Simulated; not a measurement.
# What PBE and RPA@PBE cost for Na2O

Na2O has 3 atoms, and is taken here with a charge of +1 and with spin multiplicity 4, which need not be its ground state. A run at the RPA@PBE/def2-TZVP level (95 basis functions) took 1.4 s, on 4 threads of an Arm Neoverse V1, building on an earlier run. Every run below took under ten seconds.

No bond of normal length joins Na, Na and O, which come within 2.90 Å. Single points, run with an electronic-structure code. Settings: unrestricted. Each run used 4 threads of an Arm Neoverse V1.

| Method | Basis | Energy (hartree) | Correlation energy (hartree) | Wall time | Notes |
| --- | --- | --- | --- | --- | --- |
| BLYP-D4 | def2-TZVP (95 functions) | −399.48408 | – | 1.2 s | no search from other starts; started from an earlier run |
| PBE-D4 | def2-TZVP (95 functions) | −399.17011 | – | 1.2 s | no search from other starts; started from an earlier run |
| r²SCAN-D4 | def2-TZVP (95 functions) | −399.38328 | – | 4.2 s | no search from other starts; started from an earlier run |
| HF | 6-31G (35 functions) | −398.29167 | – | 0.15 s | no search from other starts |
| HSE06-D4 | def2-TZVP (95 functions) | −399.19187 | – | 2.1 s | no search from other starts; started from an earlier run |
| PBE0-D4 | def2-TZVP (95 functions) | −399.20391 | – | 3.8 s | started from an earlier run |
| r²SCANh-D4 | def2-TZVP (95 functions) | −399.37581 | – | 5.5 s | no search from other starts; started from an earlier run |
| PBE-QIDH | def2-TZVP (95 functions) | −399.11313 | – | 1.8 s | 3 frozen orbitals; no search from other starts; started from an earlier run |
| MP2 | def2-TZVP (95 functions) | −398.81509 | −0.46887 | 0.50 s | 3 frozen orbitals; no search from other starts; started from an earlier run |
| RPA@PBE | def2-TZVP (95 functions) | −399.10372 | −0.77446 | 1.4 s | 3 frozen orbitals; no search from other starts; started from an earlier run |

No ratio to PBE-D4/def2-TZVP is drawn for the higher levels, because of different settings or a start from an earlier run.

The RPA@PBE/def2-TZVP run was launched with `dft run in.yaml --threads 4 --pin off --events-out ev --progress --plain --max-ram 3916MiB`.

Each time is the wall time of a single run on a host shared with other jobs, which makes it rough. The times of the program are those of a development build of December 2026. Unless noted, its times include a search for a lower state from other starts. Results belong to these settings; their convergence is not shown here.
